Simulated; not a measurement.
# The cost of calculations on C4H8B2Si

C4H8B2Si (SMILES BB1C=CC([SiH3])=C1) has 15 atoms, and is taken here as neutral and with spin multiplicity 1. A run at the r²SCAN-D4/def2-SVP level (142 basis functions) needed 8.5 s, on 2 threads of an Intel Xeon at 2.5 GHz (Skylake/Cascade Lake).

Neighbour distances include: Si–C 1.88 Å, C–C 1.33 to 1.49 Å, B–C 1.58 to 1.59 Å, B–B 1.61 Å. Single points, computed with an electronic-structure code. Hardware for each run: 2 threads of an Intel Xeon at 2.5 GHz (Skylake/Cascade Lake).

| Method | Basis | Energy (hartree) | HOMO–LUMO gap (eV) | Wall time | Notes |
| --- | --- | --- | --- | --- | --- |
| r²SCAN-D4 | def2-SVP (142 functions) | −495.91991 | 2.18 | 8.5 s | no search from other starts |
| HF | STO-3G (47 functions) | −488.53809 | – | 2.3 s |  |

No cost ratio is given, since the runs differ in settings. A busy host probably lengthened the run of HF/STO-3G.

The r²SCAN-D4/def2-SVP run was launched with `dft run input.yaml --threads 2 --pin off --max-ram 5220MiB --events-out events.jsonl --progress --plain --runs-dir runs`.

Times are wall-clock times, each measured once on a host shared with other jobs, which makes it rough. The program was a development build of December 2026, and later builds may differ in speed. Unless noted, its times include a search for a lower state from other starts. The results hold for the settings shown, and need not be converged.
